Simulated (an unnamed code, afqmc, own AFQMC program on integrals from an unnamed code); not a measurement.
Timings for WCl: PBE, CCSDT(Q) and more

WCl has 2 atoms, and is taken here with a charge of +1 and with spin multiplicity 1. A run at the CCSDT(Q)/def2-TZVPP level (98 basis functions) finished in 32 s in the unnamed code, on one NVIDIA H100 GPU and 2 threads of an AMD EPYC 7R13 (Zen 3).

Neighbour distances: W–Cl 2.14 Å. Single points, computed with the unnamed code. Settings: core potential.

Method    Basis                       Energy (hartree)  Correlation energy (hartree)  Wall time  Hardware                                            Notes
PBE       def2-TZVPP (98 functions)   −526.75080        –                             41 s       1 thread, AMD EPYC 7R13 (Zen 3)                     unrestricted
r²SCAN    def2-TZVPP (98 functions)   −526.91269        –                             2.4 min    1 thread, AMD EPYC 7R13 (Zen 3)                     unrestricted
HF        def2-TZVPP (98 functions)   −525.59204        –                             18 s       1 thread, AMD EPYC 7R13 (Zen 3)                     unrestricted
B3LYP     def2-TZVPP (98 functions)   −526.93960        –                             65 s       1 thread, AMD EPYC 7R13 (Zen 3)                     unrestricted
PBE0      def2-TZVPP (98 functions)   −526.74041        –                             32 s       1 thread, AMD EPYC 7R13 (Zen 3)                     unrestricted
ωB97M-V   def2-TZVPP (98 functions)   −526.78460        –                             1.9 min    1 thread, AMD EPYC 7R13 (Zen 3)                     unrestricted
B2PLYP    def2-TZVPP (98 functions)   −526.57875        –                             39 s       1 thread, AMD EPYC 7R13 (Zen 3)                     9 frozen orbitals; unrestricted
RPA@PBE   def2-TZVPP (98 functions)   −526.07261        −0.52429                      37 s       1 thread, AMD EPYC 7R13 (Zen 3)                     9 frozen orbitals; unrestricted
CCSD(T)   def2-TZVPP (98 functions)   −525.89239        −0.35798                      15 s       1 thread, AMD EPYC 7R13 (Zen 3)                     9 frozen orbitals
CCSD(T)   def2-QZVPP (151 functions)  −525.93265        −0.38367                      24 s       1 × NVIDIA H100 + 2 threads, AMD EPYC 7R13 (Zen 3)  9 frozen orbitals
CCSDT(Q)  def2-TZVPP (98 functions)   −525.90126        −0.36685                      32 s       1 × NVIDIA H100 + 2 threads, AMD EPYC 7R13 (Zen 3)  9 frozen orbitals

No ratio to PBE/def2-TZVPP is drawn for the higher levels, because of different hardware or settings or searches for a lower state. ⟨S²⟩ of the unrestricted determinant reaches 1.97, against 0.00 for a pure spin state. CCSDT(Q)/def2-TZVPP lies 8.87 millihartree below CCSD(T)/def2-TZVPP.

Another geometry was used too. Neighbour distances: W–Cl 2.24 Å. Single point, run with afqmc (an in-house AFQMC program). Settings: def2-TZVP (77 functions); 12 correlated electrons; integrals made beforehand. AFQMC/CISD (phaseless, with the CISD trial state; statistical error 0.17 millihartree) result: energy −525.86682 hartree.

The CCSDT(Q)/def2-TZVPP run was launched with:
    dft run in.yaml --threads 2 --pin off --events-out ev --progress --plain --max-ram 24576MiB --backend cuda --devices 0, --max-vram 18GiB

Each time is the wall time of a single run on a host shared with other jobs, which makes it rough. Other jobs may have used the GPU too. The times of the unnamed code are those of a development build of December 2026. Unless noted, its times include a search for a lower state from other starts. The results hold for the settings shown, and need not be converged.
